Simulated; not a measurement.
Timings for LiAlF2: PBE, CCSD(T) and more

LiAlF2 has 4 atoms, and is taken here as neutral and with spin multiplicity 1. A run at the CCSD(T)/def2-TZVPP level (123 basis functions) needed 2.9 s, on 2 threads of an Arm Neoverse V2. Every run below took under ten seconds.

Neighbour distances: Al–F 1.83 Å, Li–Al 2.61 Å, Li–F 1.75 Å. Single points, run with an electronic-structure code. Settings: def2-TZVPP (123 functions). Each run used 2 threads of an Arm Neoverse V2.

Method     Energy (hartree)  Correlation energy (hartree)  HOMO–LUMO gap (eV)  Wall time  Notes
PBE-D4     −449.57657        –                             –                   1.0 s
r²SCAN-D4  −449.80644        –                             –                   2.3 s
B3LYP-D4   −449.96029        –                             –                   1.2 s
PBE0-D4    −449.59770        –                             4.39                1.2 s
ωB97M-V    −449.86056        –                             –                   4.8 s
CCSD(T)    −449.17592        −0.64641                      –                   2.9 s      7 frozen orbitals

At the same numerical settings on the same kind of machine, r²SCAN-D4 took about 2.3 times as long as PBE-D4, ωB97M-V about 4.8 times and CCSD(T) about 2.9 times.

The CCSD(T) run was launched with:
    dft run in.yaml --threads 2 --pin off --events-out ev --progress --plain --max-ram 4352MiB

Times are wall-clock times, each measured once on a host shared with other jobs, which makes it rough. The times of the program are those of a development build of December 2026. Unless noted, its times include a search for a lower state from other starts. Results belong to these settings; their convergence is not shown here.
